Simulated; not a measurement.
# C4H8OSi2: results and run times by method

C4H8OSi2 (SMILES OC1=C([SiH3])C=C[SiH2]1) has 15 atoms, and is taken here as neutral and with spin multiplicity 1. A run at the r²SCAN-D4/def2-SVP level (146 basis functions) finished in 4.5 s, on 2 threads of an Arm Neoverse V1. Every run below took under ten seconds.

Neighbour distances include: Si–C 1.87 to 1.90 Å, C–O 1.36 Å, C–C 1.34 to 1.46 Å, Si–H 1.47 Å. Single points, run with an electronic-structure code. Hardware for each run: 2 threads of an Arm Neoverse V1.

| Method | Basis | Energy (hartree) | HOMO–LUMO gap (eV) | Wall time | Notes |
| --- | --- | --- | --- | --- | --- |
| r²SCAN-D4 | def2-SVP (146 functions) | −810.86153 | 3.00 | 4.5 s | no search from other starts |
| HF | STO-3G (51 functions) | −799.28208 | – | 0.34 s |  |

No cost ratio is given, since the runs differ in settings.

The r²SCAN-D4/def2-SVP run was launched with `dft run input.yaml --threads 2 --pin off --max-ram 5220MiB --events-out events.jsonl --progress --plain --runs-dir runs`.

Times are wall-clock times, each measured once on a shared host, where other jobs can slow it. The program was a development build of December 2026, and later builds may differ in speed. Unless noted, its times include a search for a lower state from other starts. The results hold for the settings shown, and need not be converged.
